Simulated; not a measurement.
# Timings for Mo18PS35: PBE, HSE06 and more

The system is a supercell of composition Mo18PS35. A run at the HSE06 level (54 atoms, 1×1×1 shifted k mesh) took 1.8 min, on one NVIDIA H100 GPU and 2 threads of an AMD EPYC 7R13 (Zen 3), building on an earlier run. Every run below took under five minutes.

Cell: 54 atoms, edges of 9.367, 9.367 and 12.083 Å, angles of 90°, 90° and 120°, 17.00 Å³ per atom. Single points with forces, computed with an electronic-structure code. Settings: a 1×1×1 shifted k mesh; spin-polarised; total moment held. Each one ran with one NVIDIA H100 GPU and 2 threads of an AMD EPYC 7R13 (Zen 3).
- LDA (plane waves to 420 eV with PAW (an earlier set)): 16 s; gap 0.11 eV, largest force 0.398 eV/Å, net moment 1.00 μB
- PBE (plane waves to 550 eV with PAW (an earlier set)): 11 s; gap 0.15 eV, largest force 0.009 eV/Å, net moment 1.00 μB
- r²SCAN (plane waves to 500 eV with PAW (an earlier set)): 22 s; gap 0.24 eV, largest force 0.404 eV/Å, net moment 1.00 μB
- HSE06 (plane waves to 420 eV with PAW (an earlier set); started from an earlier run; also populations, field gradients and analysis of states): 1.8 min; largest force 0.856 eV/Å

No ratio to PBE is drawn for r²SCAN or HSE06, since the runs differ in settings. At one k point in this cell, the results of HSE06 may be off.

Times are wall-clock times, each measured once on a host shared with other jobs, which makes it rough. Other jobs may have used the GPU too. The times of the program are those of a development build of December 2026. With spin, its times can include a search for a lower state. Gaps lie between the cell's highest filled and lowest empty level on the k mesh. The 1×1×1 mesh is coarse, and a denser one would cost more. The results hold for the settings shown, and need not be converged.
